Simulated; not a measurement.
# What MP2 and CCSD(T) cost for HfN2H6O2

HfN2H6O2 has 11 atoms, and is taken here as neutral and with spin multiplicity 1. A run at the CCSD(T)/def2-SVP level (118 basis functions) took 18 s, on 2 threads of an Intel Xeon Platinum 8488C (Sapphire Rapids). Every run below took under a minute.

Neighbour distances include: Hf–O 1.92 to 1.94 Å, Hf–N 2.03 Å, N–O 1.39 Å, Hf–H 1.86 Å. Single points, run with an electronic-structure code. Settings: core potential. Each run used 2 threads of an Intel Xeon Platinum 8488C (Sapphire Rapids).

| Method | Basis | Energy (hartree) | Correlation energy (hartree) | Wall time | Notes |
| --- | --- | --- | --- | --- | --- |
| MP2 | def2-TZVPP (264 functions) | −311.05433 | −1.23897 | 5.4 s | 4 frozen orbitals |
| CCSD(T) | def2-SVP (118 functions) | −310.47981 | −1.00861 | 18 s | 4 frozen orbitals |

No ratio is drawn from the two times, since the runs differ in settings.

The CCSD(T)/def2-SVP run was launched with `dft run input.yaml --threads 2 --pin off --max-ram 5220MiB --events-out events.jsonl --progress --plain --runs-dir runs`.

Times are wall-clock times, each measured once on a host shared with other jobs, which makes it rough. The program was a development build of December 2026, and later builds may differ in speed. Unless noted, its times include a search for a lower state from other starts. Results belong to these settings; their convergence is not shown here.
